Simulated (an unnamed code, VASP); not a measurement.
# How long does r²SCAN take for AuSb2?

The system is a crystal of composition AuSb2. A relaxation of cell and atoms at the r²SCAN level (3 atoms, 9×9×7 k mesh) needed 78 min in VASP, with 1 MPI rank on an AMD EPYC (Zen 5).

Starting cell: 3 atoms, space group P6/mmm, edges of 4.185, 4.185 and 4.692 Å, angles of 90°, 90° and 120°, 23.72 Å³ per atom. Relaxation of cell and atoms, run with VASP 6.6.1. Settings: plane waves to 550 eV with PAW (Au, Sb); a 9×9×7 k mesh; no spin polarisation. r²SCAN took 78 min with 1 MPI rank on an AMD EPYC (Zen 5). Result: relaxed volume 24.42 Å³/atom, no gap.

The time of r²SCAN includes a first relaxation with PBE, which took 9.1 min.

Starting cell: 3 atoms, space group P6/mmm, edges of 5.170, 5.170 and 3.262 Å, angles of 90°, 90° and 120°, 25.17 Å³ per atom. Relaxation of cell and atoms, computed with the unnamed code. Settings: plane waves to 420 eV with PAW; a 6×6×6 k mesh; no spin polarisation. PBE result: relaxed volume 24.92 Å³/atom, no gap.

Each step of the r²SCAN run was launched with `mpirun -np 1 vasp_std > vasp.out`.

Times are wall-clock times, each measured once on a host shared with other jobs, which makes it rough. The results hold for the settings shown, and need not be converged.
